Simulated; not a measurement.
# The cost of calculations on TiO2

The system is a periodic cell of composition TiO2. A run at the HSE06 level (12 atoms, 4×4×4 k mesh) finished in 63 s, on one NVIDIA H100 GPU and 2 threads of an AMD EPYC 7R13 (Zen 3). Every run below took under five minutes.

Cell: 12 atoms, edges of 6.431 Å, angles of 94.9°, 94.9° and 146°, 11.86 Å³ per atom. Single points with forces, stress and bands on a path, run with an electronic-structure code. Settings: no spin polarisation. Hardware for each run: one NVIDIA H100 GPU and 2 threads of an AMD EPYC 7R13 (Zen 3).
- PBE (plane waves to 420 eV with PAW; 8×8×8 mesh; also fields on a grid): 4.8 s; gap 1.72 eV, pressure 4.5 GPa, largest force 0.103 eV/Å
- r²SCAN (plane waves to 500 eV with PAW; 8×8×8 mesh): 5.0 s; gap 2.09 eV, pressure 0.0 GPa, largest force 0.003 eV/Å
- HSE06 (plane waves to 420 eV with PAW; 4×4×4 mesh): 63 s; gap 3.11 eV, pressure −2.4 GPa, largest force 0.283 eV/Å
- PBE0 (plane waves to 420 eV with PAW; 4×4×4 mesh): 77 s; gap 3.85 eV, pressure −2.5 GPa, largest force 0.290 eV/Å

No ratio to PBE is drawn for r²SCAN, HSE06 or PBE0, since the runs differ in settings.

Starting cell: 12 atoms, edges of 6.436 Å, angles of 94.9°, 94.9° and 145.9°, 11.91 Å³ per atom. Relaxations of cell and atoms, run with an electronic-structure code. Settings: an 8×8×8 k mesh; no spin polarisation. Hardware for each run: 4 threads of an Arm Neoverse V2.
- PBE-D3(BJ) (plane waves to 420 eV with PAW): 85 s; relaxed volume 11.96 Å³/atom, gap 1.90 eV
- r²SCAN (plane waves to 500 eV with PAW; also fields on a grid): 2.4 min; relaxed volume 11.86 Å³/atom, gap 2.09 eV

No cost ratio is given, since the runs differ in settings.

The r²SCAN (relaxation) run was launched with `dft run input.yaml --threads 4 --pin off --max-ram 11264MiB --backend cpu --events-out ev --progress --plain --runs-dir out`.

Each time is the wall time of a single run on a host shared with other jobs, which makes it rough. Other jobs may have used the GPU too. The times of the program are those of a development build of December 2026. Gaps are read on the k mesh, which can miss the band edges. The results hold for the settings shown, and need not be converged.
